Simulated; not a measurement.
# The cost of calculations on SnNH5

SnNH5 has 7 atoms, and is taken here as neutral and with spin multiplicity 1. A run at the CCSD(T)/def2-TZVPP level (151 basis functions) needed 20 s, on 2 threads of an Intel Xeon Platinum 8259CL (Cascade Lake). Every run below took under a minute.

Neighbour distances: Sn–N 2.01 Å, Sn–H 1.78 Å, N–H 1.01 Å, H–H 0.75 Å. No bond of normal length joins SnNH3 and H2, which come within 2.75 Å. Single points, computed with an electronic-structure code. Settings: core potential. Each one ran with 2 threads of an Intel Xeon Platinum 8259CL (Cascade Lake).

| Method | Basis | Energy (hartree) | Correlation energy (hartree) | HOMO–LUMO gap (eV) | Wall time | Notes |
| --- | --- | --- | --- | --- | --- | --- |
| BLYP-D4 | def2-TZVPP (151 functions) | −271.99237 | – | – | 1.4 s |  |
| PBE-D4 | def2-TZVPP (151 functions) | −271.98066 | – | – | 1.4 s |  |
| B97M-V | def2-TZVPP (151 functions) | −272.04378 | – | – | 5.5 s |  |
| r²SCAN-D4 | def2-TZVPP (151 functions) | −272.10023 | – | – | 2.5 s |  |
| B3LYP-D4 | def2-TZVPP (151 functions) | −272.14712 | – | – | 1.9 s |  |
| PBE0-D4 | def2-TZVPP (151 functions) | −271.99070 | – | 4.74 | 1.7 s |  |
| ωB97M-V | def2-TZVPP (151 functions) | −271.96667 | – | – | 4.9 s |  |
| PBE-QIDH | def2-TZVPP (151 functions) | −271.78183 | – | – | 4.3 s | 5 frozen orbitals |
| MP2 | def2-QZVPP (289 functions) | −271.50340 | −0.79803 | – | 9.5 s | 5 frozen orbitals |
| RPA@PBE | def2-TZVPP (151 functions) | −271.54901 | −0.88222 | – | 3.7 s | 5 frozen orbitals |
| CCSD(T) | def2-TZVPP (151 functions) | −271.30122 | −0.60122 | – | 20 s | 5 frozen orbitals |

With matching settings and hardware, PBE-QIDH/def2-TZVPP took about 3.0 times as long as PBE-D4/def2-TZVPP, RPA@PBE/def2-TZVPP about 2.5 times and CCSD(T)/def2-TZVPP about 14 times. No ratio to PBE-D4/def2-TZVPP is drawn for MP2/def2-QZVPP, since the runs differ in settings.

The CCSD(T)/def2-TZVPP run was launched with `dft run in.yaml --threads 2 --pin off --events-out ev --progress --plain --max-ram 4352MiB`.

Times are wall-clock times, each measured once on a shared host, where other jobs can slow it. The times of the program are those of a development build of December 2026. Unless noted, its times include a search for a lower state from other starts. Results belong to these settings; their convergence is not shown here.
